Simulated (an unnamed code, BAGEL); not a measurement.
# What HF and CCSD(T) cost for C3H3ClO

C3H3ClO (SMILES O=C=CCCl) has 8 atoms, and is taken here as neutral and with spin multiplicity 1. A run at the CCSD(T)/def2-SVP level (89 basis functions) took 3.6 s in the unnamed code, on 2 threads of an Intel Xeon 6975P-C (Granite Rapids). Every run below took under a minute.

Neighbour distances: C–Cl 1.81 Å, C–O 1.16 Å, C–C 1.32 to 1.49 Å, C–H 1.09 to 1.10 Å. Single points, computed with the unnamed code. Hardware for each run: 2 threads of an Intel Xeon 6975P-C (Granite Rapids).

| Method | Basis | Energy (hartree) | Correlation energy (hartree) | Wall time | Notes |
| --- | --- | --- | --- | --- | --- |
| MP2 | def2-TZVPP (208 functions) | −650.65669 | −0.89053 | 3.9 s | 9 frozen orbitals |
| CCSD(T) | def2-SVP (89 functions) | −650.14733 | −0.76468 | 3.6 s | 9 frozen orbitals |

No cost ratio is given, since the runs differ in settings.

Another geometry was used too. Neighbour distances: C–Cl 1.81 Å, C–O 1.16 Å, C–C 1.30 to 1.49 Å, C–H 1.08 to 1.09 Å. Single points, computed with BAGEL 1.2.2. Settings: cc-pVDZ (89 functions); density fitting with qzvpp-jkfit. Each one ran with 1 thread of an Intel Xeon at 2.5 GHz (Skylake/Cascade Lake).

| Method | Energy (hartree) | HOMO–LUMO gap (eV) | Dipole (D) | Wall time |
| --- | --- | --- | --- | --- |
| HF | −649.69672 | 12.96 | 2.10 | 4.5 s |
| PBE0 | −651.15980 | 5.86 | 1.86 | 26 s |

At the same numerical settings on the same kind of machine, PBE0 took about 5.8 times as long as HF.

The CCSD(T)/def2-SVP run was launched with `dft run input.yaml --threads 2 --pin off --max-ram 4350MiB --events-out events.jsonl --progress --plain --runs-dir runs`.

Each time is the wall time of a single run on a host shared with other jobs, which makes it rough. The times of the unnamed code are those of a development build of December 2026. Unless noted, its times include a search for a lower state from other starts. Results belong to these settings; their convergence is not shown here.
